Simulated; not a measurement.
# Timings for Si17PN24: PBE, HSE06 and more

The system is a supercell of composition Si17PN24. A run at the HSE06 level (42 atoms, 1×1×1 shifted k mesh) finished in 62 s, on 8 threads of an Intel Xeon Platinum 8259CL (Cascade Lake), building on an earlier run. Every run below took under five minutes.

Cell: 42 atoms, edges of 7.663, 7.663 and 8.778 Å, angles of 90°, 90° and 120°, 10.63 Å³ per atom. Single points with forces, run with an electronic-structure code. Settings: spin-polarised; total moment held. Each run used 8 threads of an Intel Xeon Platinum 8259CL (Cascade Lake).

| Method | Basis | k mesh | Gap (eV) | Largest force (eV/Å) | Net moment (μB) | Wall time | Notes |
| --- | --- | --- | --- | --- | --- | --- | --- |
| PBE | PAW (an earlier set), 420 eV | 2×2×2 shifted | 0.89 | 0.172 | 1.00 | 21 s | started from an earlier run; also populations, field gradients and analysis of states |
| r²SCAN | PAW (an earlier set), 500 eV | 1×1×1 shifted | 1.47 | 0.209 | 1.00 | 17 s |  |
| HSE06 | PAW (an earlier set), 420 eV | 1×1×1 shifted | 2.13 | 0.189 | 1.00 | 62 s | started from an earlier run; also populations, field gradients and analysis of states |

No ratio to PBE is drawn for r²SCAN or HSE06, since the runs differ in settings.

The HSE06 run was launched with `dft run input.yaml --threads 8 --pin off --max-ram 18841MiB --backend cpu --events-out ev --progress --plain --runs-dir out`.

Each time is the wall time of a single run on a host shared with other jobs, which makes it rough. The program was a development build of December 2026, and later builds may differ in speed. With spin, its times can include a search for a lower state. Gaps lie between the cell's highest filled and lowest empty level on the k mesh. The 1×1×1 mesh is coarse, and a denser one would cost more. Results belong to these settings; their convergence is not shown here.
